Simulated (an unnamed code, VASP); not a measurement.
# What r²SCAN cost for La2NiCu3

The system is a periodic cell of composition La2NiCu3. A run at the r²SCAN level (24 atoms, 3×3×3 k mesh) finished in 17 s in the unnamed code, on 8 threads of an AMD EPYC 9R45 (Zen 5).

Cell: 24 atoms, space group Pmm2, edges of 8.445, 8.469 and 8.904 Å, angles of 76.3°, 61.7° and 60.1°, 20.25 Å³ per atom. Single point with forces, stress and fields on a grid, run with the unnamed code. Settings: plane waves to 500 eV with PAW; a 3×3×3 k mesh; no spin polarisation. r²SCAN took 17 s on 8 threads of an AMD EPYC 9R45 (Zen 5). Result: no gap, pressure −0.1 GPa, largest force 0.036 eV/Å.

Another cell: 24 atoms, space group Pmm2, edges of 8.425, 8.446 and 8.655 Å, angles of 76°, 60.9° and 60.1°, 19.43 Å³ per atom. Single point with forces and stress, run with VASP 6.6.1. Settings: plane waves to 600 eV with PAW (Cu, La, Ni); a 3×3×3 k mesh; no spin polarisation; PBEsol. Result: no gap, pressure 0.1 GPa, largest force 0.049 eV/Å.

The r²SCAN run was launched with `dft run input.yaml --threads 8 --pin off --max-ram 14336MiB --backend cpu --events-out ev --progress --plain --runs-dir out`.

Each time is the wall time of a single run on a shared host, where other jobs can slow it. The times of the unnamed code are those of a development build of December 2026. Results belong to these settings; their convergence is not shown here.
